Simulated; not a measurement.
# Timings for C3H4OZn: PBE, CCSD(T) and more

C3H4OZn has 9 atoms, and is taken here with a charge of +1 and with spin multiplicity 2. A run at the CCSD(T)/def2-TZVPP level (244 basis functions) finished in 15 s, on one NVIDIA H100 GPU and 2 threads of an AMD EPYC 7R13 (Zen 3).

Neighbour distances include: Zn–O 1.82 Å, Zn–C 1.92 Å, C–O 1.28 Å, C–C 1.20 Å. Single points, run with an electronic-structure code. Settings: unrestricted.

| Method | Basis | Energy (hartree) | Correlation energy (hartree) | Wall time | Hardware | Notes |
| --- | --- | --- | --- | --- | --- | --- |
| PBE-D4 | def2-TZVPP (244 functions) | −1970.54674 | – | 31 s | 2 threads, AMD EPYC 7R13 (Zen 3) |  |
| r²SCAN-D4 | def2-TZVPP (244 functions) | −1970.92205 | – | 38 s | 2 threads, AMD EPYC 7R13 (Zen 3) |  |
| B3LYP-D4 | def2-TZVPP (244 functions) | −1971.10381 | – | 34 s | 2 threads, AMD EPYC 7R13 (Zen 3) |  |
| PBE0-D4 | def2-TZVPP (244 functions) | −1970.56778 | – | 26 s | 2 threads, AMD EPYC 7R13 (Zen 3) |  |
| ωB97M-V | def2-TZVPP (244 functions) | −1970.86684 | – | 67 s | 2 threads, AMD EPYC 7R13 (Zen 3) |  |
| B2PLYP | def2-TZVPP (244 functions) | −1970.60738 | – | 60 s | 2 threads, AMD EPYC 7R13 (Zen 3) | 13 frozen orbitals |
| MP2 | def2-QZVPP (448 functions) | −1969.63067 | −1.25142 | 13 s | 1 × NVIDIA H100 + 2 threads, AMD EPYC 7R13 (Zen 3) | 13 frozen orbitals |
| CCSD(T) | def2-TZVPP (244 functions) | −1969.52364 | −1.19509 | 15 s | 1 × NVIDIA H100 + 2 threads, AMD EPYC 7R13 (Zen 3) | 13 frozen orbitals |

No ratio to PBE-D4/def2-TZVPP is drawn for the higher levels, because of different hardware or settings or searches for a lower state.

The CCSD(T)/def2-TZVPP run was launched with `dft run in.yaml --threads 2 --pin off --events-out ev --progress --plain --max-ram 22528MiB --backend cuda --devices 0, --max-vram 18GiB`.

Times are wall-clock times, each measured once on a shared host, where other jobs can slow it. Other jobs may have used the GPU too. The program was a development build of December 2026, and later builds may differ in speed. Unless noted, its times include a search for a lower state from other starts. The results hold for the settings shown, and need not be converged.
